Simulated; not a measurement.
# The cost of calculations on C3H4ClGeNO

C3H4ClGeNO (SMILES Clc1n[c]([GeH3])co1) has 11 atoms, and is taken here as neutral and with spin multiplicity 1. A run at the CCSD(T)/def2-SVP level (140 basis functions) needed 93 s, on 2 threads of an Intel Xeon at 2.5 GHz (Skylake/Cascade Lake). Every run below took under five minutes.

Neighbour distances include: Ge–C 1.95 Å, C–Cl 1.71 Å, C–O 1.35 to 1.37 Å, C–N 1.29 to 1.40 Å. Single points, run with an electronic-structure code. Hardware for each run: 2 threads of an Intel Xeon at 2.5 GHz (Skylake/Cascade Lake).

| Method | Basis | Energy (hartree) | Correlation energy (hartree) | Wall time | Notes |
| --- | --- | --- | --- | --- | --- |
| MP2 | def2-TZVPP (301 functions) | −2781.51910 | −1.34295 | 42 s | 19 frozen orbitals |
| CCSD(T) | def2-SVP (140 functions) | −2780.63700 | −1.16824 | 93 s | 19 frozen orbitals |

No cost ratio is given, since the runs differ in settings.

Another geometry was used too. Neighbour distances include: Ge–C 1.93 Å, C–Cl 1.68 Å, C–O 1.34 to 1.36 Å, C–N 1.29 to 1.38 Å. Single point, computed with an electronic-structure code. Settings: def2-SVP (140 functions); no search from other starts. r²SCAN-D4 took 7.2 s on 2 threads of an Intel Xeon at 2.5 GHz (Skylake/Cascade Lake). Result: energy −2783.11319 hartree, HOMO–LUMO gap 5.11 eV.

The CCSD(T)/def2-SVP run was launched with `dft run input.yaml --threads 2 --pin off --max-ram 5220MiB --events-out events.jsonl --progress --plain --runs-dir runs`.

Times are wall-clock times, each measured once on a host shared with other jobs, which makes it rough. The program was a development build of December 2026, and later builds may differ in speed. Unless noted, its times include a search for a lower state from other starts. Results belong to these settings; their convergence is not shown here.
